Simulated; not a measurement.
# Timings for LuYO3: PBE, HSE06 and more

The system is a crystal of composition LuYO3. A run at the HSE06 level (5 atoms, 4×4×4 k mesh) finished in 30 s, on 4 threads of an Arm Neoverse N1. Every run below took under a minute.

Cell: 5 atoms, space group Pm-3m, edges of 4.240 Å, angles of 90°, 15.24 Å³ per atom. Single points with forces and stress, run with an electronic-structure code. Settings: no spin polarisation.

| Method | Basis | k mesh | Gap (eV) | Pressure (GPa) | Wall time | Hardware | Notes |
| --- | --- | --- | --- | --- | --- | --- | --- |
| PBE | PAW, 420 eV | 4×4×4 | 0.71 | 2.8 | 1.6 s | 4 threads, Arm Neoverse N1 |  |
| r²SCAN | PAW, 500 eV | 6×6×6 | 1.34 | 0.0 | 4.8 s | 2 threads, Arm Neoverse V1 | also bands on a path |
| HSE06 | PAW, 420 eV | 4×4×4 | 2.13 | −0.8 | 30 s | 4 threads, Arm Neoverse N1 |  |

With matching settings and hardware, HSE06 took about 19 times as long as PBE. No ratio to PBE is drawn for r²SCAN, since the runs differ in hardware and settings. From PBE to HSE06 the gap goes from 0.71 to 2.13 eV.

The HSE06 run was launched with `dft run input.yaml --threads 4 --pin off --max-ram 4608MiB --backend cpu --events-out ev --progress --plain --runs-dir out`.

Each time is the wall time of a single run on a shared host, where other jobs can slow it. The times of the program are those of a development build of December 2026. Gaps are read on the k mesh, which can miss the band edges. The results hold for the settings shown, and need not be converged.
